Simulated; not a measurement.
C2H4BClGe: results and run times by method

C2H4BClGe has 9 atoms, and is taken here as neutral and with spin multiplicity 3, which need not be its ground state. A run at the r²SCANh-D3(BJ)/cc-pVDZ level (107 basis functions) finished in 44 s, on 4 threads of an Arm Neoverse V1. Every run below took under a minute.

Neighbour distances include: Ge–Cl 2.13 Å, Ge–C 1.91 to 2.00 Å, B–Ge 2.37 Å, C–C 1.31 Å. Single point with forces, computed with an electronic-structure code. Settings: def2-mTZVP (127 functions); unrestricted. SVWN5 took 2.9 s on 4 threads of an Arm Neoverse V1. Result: energy −2634.89193 hartree, dipole 2.15 D.

Another geometry was used too. Neighbour distances include: Ge–Cl 2.04 Å, Ge–C 2.07 to 2.19 Å, B–Ge 2.48 Å, C–C 1.36 Å. No bond of normal length joins C2H3BClGe and H, which come within 1.46 Å. The geometry need not be a minimum. Single point with forces, computed with an electronic-structure code. Settings: cc-pVDZ (107 functions); unrestricted; scalar-relativistic. r²SCANh-D3(BJ) took 44 s on 4 threads of an Arm Neoverse V1. Result: energy −2658.65038 hartree, dipole 2.51 D.

The r²SCANh-D3(BJ)/cc-pVDZ run was launched with:
    dft run in.yaml --threads 4 --pin off --events-out ev --progress --plain --max-ram 10444MiB

Each time is the wall time of a single run on a host shared with other jobs, which makes it rough. The times of the program are those of a development build of December 2026. Unless noted, its times include a search for a lower state from other starts. Results belong to these settings; their convergence is not shown here.
